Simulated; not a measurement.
Timings for HfH3O3F: ωB97X-V and PBE0

HfH3O3F has 8 atoms, and is taken here with a charge of −1 and with spin multiplicity 2. A run at the PBE0/def2-TZVPD level (230 basis functions) took 11 s, on 2 threads of an Arm Neoverse V1. Every run below took under a minute.

Neighbour distances: Hf–F 1.92 Å, Hf–O 1.92 Å, O–H 0.95 Å. Single point with forces, run with an electronic-structure code. Settings: def2-SVP (103 functions); unrestricted; core potential. ωB97X-V took 12 s on 4 threads of an Arm Neoverse V2. Result: energy −375.16819 hartree.

Another geometry was used too. Neighbour distances: Hf–F 1.93 Å, Hf–O 1.92 Å, O–H 0.95 Å. Single point, computed with an electronic-structure code. Settings: def2-TZVPD (230 functions); unrestricted; no search from other starts; core potential. PBE0 took 11 s on 2 threads of an Arm Neoverse V1. Result: energy −375.41534 hartree.

The PBE0/def2-TZVPD run was launched with:
    dft run input.yaml --threads 2 --pin off --max-ram 5220MiB --events-out events.jsonl --progress --plain --runs-dir runs

Times are wall-clock times, each measured once on a shared host, where other jobs can slow it. The times of the program are those of a development build of December 2026. Unless noted, its times include a search for a lower state from other starts. Results belong to these settings; their convergence is not shown here.
